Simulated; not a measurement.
# C3H4LiS at 10 levels of theory: results, times and hardware

C3H4LiS (SMILES [C-]#C.[Li][S]C) has 9 atoms, and is taken here with a charge of −1 and with spin multiplicity 1. A run at the CCSD(T)/pcseg-1 level (89 basis functions) finished in 17 s, on 1 thread of an Intel Xeon at 2.5 GHz (Skylake/Cascade Lake). Every run below took under a minute.

Neighbour distances: C–S 1.82 Å, Li–S 2.13 Å, C–C 1.24 Å, C–H 1.07 to 1.09 Å. No bond of normal length joins CH3LiS and C2H, which come within 2.89 Å. Single points, computed with an electronic-structure code. Settings: pcseg-1 (89 functions). Hardware for each run: 1 thread of an Intel Xeon at 2.5 GHz (Skylake/Cascade Lake).

| Method | Energy (hartree) | Correlation energy (hartree) | Wall time | Notes |
| --- | --- | --- | --- | --- |
| PBE | −521.96611 | – | 6.9 s |  |
| RPBE | −522.30298 | – | 7.8 s |  |
| B97M-V | −522.22784 | – | 22 s |  |
| HF | −520.75794 | – | 3.0 s |  |
| B3LYP-D4 | −522.36589 | – | 6.9 s |  |
| ωB97M-V | −522.22695 | – | 19 s |  |
| ωB97X | −522.28062 | – | 15 s |  |
| B2PLYP | −522.01930 | – | 10 s | 8 frozen orbitals |
| RPA@PBE | −521.60974 | −0.88953 | 20 s | 8 frozen orbitals |
| CCSD(T) | −521.35696 | −0.59902 | 17 s | 8 frozen orbitals |

With matching settings and hardware, B2PLYP took about 0.55 times as long as ωB97M-V. A ratio under one can come from fewer iterations or a quieter host. No ratio to ωB97M-V is drawn for RPA@PBE or CCSD(T), because of different settings or searches for a lower state.

The CCSD(T) run was launched with `dft run molecule.yaml --threads 1 --pin off --max-ram 2610MiB --events-out events.jsonl --progress --plain --runs-dir runs`.

Times are wall-clock times, each measured once on a shared host, where other jobs can slow it. The times of the program are those of a development build of December 2026. Unless noted, its times include a search for a lower state from other starts. Results belong to these settings; their convergence is not shown here.
